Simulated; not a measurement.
# What HF and r²SCAN cost for SnGeNH6Cl

SnGeNH6Cl has 10 atoms, and is taken here as neutral and with spin multiplicity 1. A run at the r²SCAN-D4/def2-SVP level (120 basis functions) took 1.7 s, on 2 threads of an Intel Xeon 6975P-C (Granite Rapids). Every run below took under ten seconds.

Neighbour distances include: Sn–Ge 3.17 Å, Sn–Cl 2.93 Å, Sn–N 2.38 Å, Ge–N 1.97 Å. Single points, run with an electronic-structure code. Each one ran with 2 threads of an Intel Xeon 6975P-C (Granite Rapids).

| Method | Basis | Energy (hartree) | HOMO–LUMO gap (eV) | Wall time | Notes |
| --- | --- | --- | --- | --- | --- |
| r²SCAN-D4 | def2-SVP (120 functions) | −2809.41030 | 3.45 | 1.7 s | no search from other starts; core potential |
| HF | STO-3G (65 functions) | −8526.74957 | – | 0.70 s |  |

No cost ratio is given, since the runs differ in settings.

The r²SCAN-D4/def2-SVP run was launched with `dft run input.yaml --threads 2 --pin off --max-ram 4350MiB --events-out events.jsonl --progress --plain --runs-dir runs`.

Times are wall-clock times, each measured once on a shared host, where other jobs can slow it. The program was a development build of December 2026, and later builds may differ in speed. Unless noted, its times include a search for a lower state from other starts. Results belong to these settings; their convergence is not shown here.
